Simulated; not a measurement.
# How long does CCSD(T) take for CH8BNSi?

CH8BNSi (SMILES CB[SiH2]N) has 12 atoms, and is taken here as neutral and with spin multiplicity 1. A run at the CCSD(T)/def2-TZVPP level (247 basis functions) needed 9.4 min, on 2 threads of an Arm Neoverse V2. Every run below took under ten minutes.

Neighbour distances include: Si–N 1.73 Å, B–Si 2.01 Å, B–C 1.55 Å, Si–H 1.49 to 1.51 Å. Single points, run with an electronic-structure code. Each one ran with 2 threads of an Arm Neoverse V2.

| Method | Basis | Energy (hartree) | Correlation energy (hartree) | HOMO–LUMO gap (eV) | Dipole (D) | Wall time | Notes |
| --- | --- | --- | --- | --- | --- | --- | --- |
| LDA | def2-TZVPP (247 functions) | −409.74545 | – | 2.92 | – | 1.9 s |  |
| revPBE-D4 | def2-TZVPP (247 functions) | −411.99343 | – | 3.12 | – | 3.0 s |  |
| B97M-V | def2-TZVPP (247 functions) | −412.00215 | – | 3.68 | – | 14 s |  |
| r²SCAN-D4 | def2-TZVPP (247 functions) | −411.96836 | – | 3.68 | 0.81 | 6.5 s | also forces |
| HSE06-D4 | def2-TZVPP (247 functions) | −411.78485 | – | 4.62 | – | 4.5 s |  |
| LC-ωPBE | def2-TZVPP (247 functions) | −411.90431 | – | 10.51 | – | 3.8 s |  |
| PBE0-D4 | def2-TZVPP (247 functions) | −411.79990 | – | 5.41 | – | 4.1 s |  |
| B2PLYP | def2-TZVPP (247 functions) | −411.83591 | – | – | – | 8.0 s | 8 frozen orbitals |
| MP2 | def2-QZVPP (481 functions) | −411.33443 | −0.66108 | – | – | 28 s | 8 frozen orbitals |
| RPA@PBE | def2-TZVPP (247 functions) | −411.70802 | −1.09516 | – | – | 8.5 s | 8 frozen orbitals |
| CCSD(T) | def2-TZVPP (247 functions) | −411.35479 | −0.69671 | – | – | 9.4 min | 8 frozen orbitals |

With matching settings and hardware, B2PLYP/def2-TZVPP took about 4.2 times as long as LDA/def2-TZVPP, RPA@PBE/def2-TZVPP about 4.5 times and CCSD(T)/def2-TZVPP about 300 times. No ratio to LDA/def2-TZVPP is drawn for r²SCAN-D4/def2-TZVPP or MP2/def2-QZVPP, since the runs differ in settings.

The CCSD(T)/def2-TZVPP run was launched with `dft run in.yaml --threads 2 --pin off --events-out ev --progress --plain --max-ram 4352MiB`.

Each time is the wall time of a single run on a host shared with other jobs, which makes it rough. The times of the program are those of a development build of December 2026. Unless noted, its times include a search for a lower state from other starts. Results belong to these settings; their convergence is not shown here.
